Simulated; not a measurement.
# What HF and r²SCAN cost for CH2AlGaN

CH2AlGaN has 6 atoms, and is taken here as neutral and with spin multiplicity 2. A run at the r²SCAN-D4/def2-SVP level (88 basis functions) finished in 2.8 s, on 2 threads of an Intel Xeon Platinum 8259CL (Cascade Lake). Every run below took under ten seconds.

Neighbour distances include: Ga–N 2.14 Å, Ga–C 2.25 Å, Al–N 1.91 Å, Al–C 2.04 Å. Single points, run with an electronic-structure code. Settings: unrestricted. Each run used 2 threads of an Intel Xeon Platinum 8259CL (Cascade Lake).
- r²SCAN-D4 (def2-SVP, 88 functions; no search from other starts): 2.8 s; energy −2260.80116 hartree
- HF (STO-3G, 39 functions): 9.0 s; energy −2232.23286 hartree

No ratio is drawn from the two times, since the runs differ in settings. ⟨S²⟩ of the unrestricted determinant reaches 1.84, against 0.75 for a pure spin state.

The r²SCAN-D4/def2-SVP run was launched with `dft run input.yaml --threads 2 --pin off --max-ram 4350MiB --events-out events.jsonl --progress --plain --runs-dir runs`.

Each time is the wall time of a single run on a host shared with other jobs, which makes it rough. The times of the program are those of a development build of December 2026. Unless noted, its times include a search for a lower state from other starts. The results hold for the settings shown, and need not be converged.
